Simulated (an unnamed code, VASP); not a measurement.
# The cost of calculations on GeSi3O8

The system is a periodic cell of composition GeSi3O8. A run at the HSE06 level (72 atoms, 1×1×1 k mesh) finished in 6.7 min in the unnamed code, on 7 threads of an Arm Neoverse V2.

Cell: 72 atoms, space group P1, edges of 9.929, 9.918 and 10.966 Å, angles of 90°, 90° and 120°, 12.99 Å³ per atom. Single points with forces, populations and analysis of states, run with the unnamed code. Settings: a 1×1×1 k mesh; no spin polarisation. Each one ran with 7 threads of an Arm Neoverse V2.
- r²SCAN (plane waves to 500 eV with PAW): 38 s; gap 5.47 eV, largest force 0.280 eV/Å
- HSE06 (plane waves to 420 eV with PAW): 6.7 min; gap 6.72 eV, largest force 0.443 eV/Å

No ratio is drawn from the two times, since the runs differ in settings.

The cell is the same as above. Single point with forces and stress, computed with VASP 6.6.1. Settings: plane waves to 600 eV with PAW (Ge_d, O, Si); a 1×1×1 shifted k mesh; no spin polarisation. PBEsol result: gap 5.34 eV, pressure 0.1 GPa, largest force 0.121 eV/Å.

The HSE06 run was launched with `dft run in.yaml --threads 7 --pin off --max-ram 13300MiB --runs-dir r --events-out ev --progress --plain`.

Times are wall-clock times, each measured once on a host shared with other jobs, which makes it rough. The unnamed code was a development build of December 2026, and later builds may differ in speed. Gaps are read on the k mesh, which can miss the band edges. The 1×1×1 mesh is coarse, and a denser one would cost more. Results belong to these settings; their convergence is not shown here.
